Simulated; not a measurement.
SiI3 at 12 levels of theory: results, times and hardware

SiI3 has 4 atoms, and is taken here with a charge of −1 and with spin multiplicity 1. A run at the CCSD(T)/def2-SVPD level (129 basis functions) finished in 56 s, on 2 threads of an Arm Neoverse V1, building on an earlier run. Every run below took under a minute.

Neighbour distances: Si–I 2.65 Å. Single points, computed with an electronic-structure code. Settings: no search from other starts; core potential; started from an earlier run. Hardware for each run: 2 threads of an Arm Neoverse V1.

Method     Basis                       Energy (hartree)  Correlation energy (hartree)  HOMO–LUMO gap (eV)  Wall time  Notes
BLYP-D4    def2-TZVPD (220 functions)  −1182.68845       –                             2.96                6.5 s
revPBE-D4  def2-TZVPD (220 functions)  −1182.91658       –                             3.01                5.5 s
B97M-V     def2-TZVPD (220 functions)  −1182.70715       –                             3.33                23 s
r²SCAN-D4  def2-TZVPD (220 functions)  −1183.15934       –                             3.35                11 s
HF         def2-TZVPD (220 functions)  −1179.10773       –                             7.74                9.0 s
B3LYP-D4   def2-TZVPD (220 functions)  −1183.15404       –                             4.16                10 s
HSE06-D4   def2-TZVPD (220 functions)  −1182.75318       –                             3.79                10 s
ωB97M-V    def2-TZVPD (220 functions)  −1182.76727       –                             7.20                26 s
B2PLYP     def2-TZVPD (220 functions)  −1182.21323       –                             –                   17 s       17 frozen orbitals
MP2        def2-TZVPD (220 functions)  −1180.72079       −1.61304                      –                   10 s       17 frozen orbitals
RPA@PBE    def2-TZVPD (220 functions)  −1181.09986       −2.03929                      –                   16 s       17 frozen orbitals
CCSD(T)    def2-SVPD (129 functions)   −1179.50756       −0.52245                      –                   56 s       17 frozen orbitals

No ratio to BLYP-D4/def2-TZVPD is drawn for the higher levels, because of different settings or a start from an earlier run.

The CCSD(T)/def2-SVPD run was launched with:
    dft run in.yaml --threads 2 --pin off --events-out ev --progress --plain --max-ram 4352MiB

Times are wall-clock times, each measured once on a shared host, where other jobs can slow it. The times of the program are those of a development build of December 2026. Results belong to these settings; their convergence is not shown here.
